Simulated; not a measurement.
# Timings for Ga11O18: PBE, HSE06 and more

The system is a supercell of composition Ga11O18 with a charge of −2 per cell. A run at the HSE06 level (29 atoms, 1×1×1 shifted k mesh) needed 1.8 min, on one NVIDIA H100 GPU and 2 threads of an AMD EPYC 7R13 (Zen 3).

Cell: 29 atoms, edges of 9.250, 5.877 and 6.416 Å, angles of 103.3°, 103.9° and 90°, 11.34 Å³ per atom. Single points with forces, computed with an electronic-structure code. Settings: spin-polarised; total moment held. Hardware for each run: one NVIDIA H100 GPU and 2 threads of an AMD EPYC 7R13 (Zen 3).
- LDA (plane waves to 420 eV with PAW (an earlier set); 1×1×1 shifted mesh): 24 s; gap 0.04 eV, largest force 0.628 eV/Å, net moment 1.00 μB
- PBE (plane waves to 420 eV with PAW (an earlier set); 2×2×2 shifted mesh): 29 s; gap 0.02 eV, largest force 0.078 eV/Å, net moment 1.00 μB
- r²SCAN (plane waves to 500 eV with PAW (an earlier set); 1×1×1 shifted mesh): 22 s; gap 0.08 eV, largest force 0.475 eV/Å, net moment 1.00 μB
- HSE06 (plane waves to 420 eV with PAW (an earlier set); 1×1×1 shifted mesh): 1.8 min; gap 0.53 eV, largest force 0.809 eV/Å, net moment 1.00 μB

No ratio to PBE is drawn for r²SCAN or HSE06, since the runs differ in settings. From LDA to HSE06 the gap goes from 0.04 to 0.53 eV. At one k point in this cell, the results of HSE06 may be off.

Times are wall-clock times, each measured once on a shared host, where other jobs can slow it. Other jobs may have used the GPU too. The times of the program are those of a development build of December 2026. With spin, its times can include a search for a lower state. Gaps lie between the cell's highest filled and lowest empty level on the k mesh. The 1×1×1 mesh is coarse, and a denser one would cost more. Results belong to these settings; their convergence is not shown here.
